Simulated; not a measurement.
C3H8O2SSi2: results and run times by method

C3H8O2SSi2 (SMILES O=C(C=CS[SiH3])O[SiH3]) has 16 atoms, and is taken here as neutral and with spin multiplicity 1. A run at the r²SCAN-D4/def2-SVP level (164 basis functions) finished in 2.5 s, on 4 threads of an Arm Neoverse V2. Every run below took under ten seconds.

Neighbour distances include: Si–S 2.17 Å, C–S 1.73 Å, Si–O 1.66 Å, C–O 1.21 to 1.33 Å. Single points, run with an electronic-structure code. Each run used 4 threads of an Arm Neoverse V2.

Method     Basis                     Energy (hartree)  Wall time  Notes
r²SCAN-D4  def2-SVP (164 functions)  −1246.06108       2.5 s      no search from other starts
HF         STO-3G (60 functions)     −1228.94406       0.26 s

No cost ratio is given, since the runs differ in settings.

The r²SCAN-D4/def2-SVP run was launched with:
    dft run input.yaml --threads 4 --pin off --max-ram 7830MiB --events-out events.jsonl --progress --plain --runs-dir runs

Times are wall-clock times, each measured once on a shared host, where other jobs can slow it. The times of the program are those of a development build of December 2026. Unless noted, its times include a search for a lower state from other starts. Results belong to these settings; their convergence is not shown here.
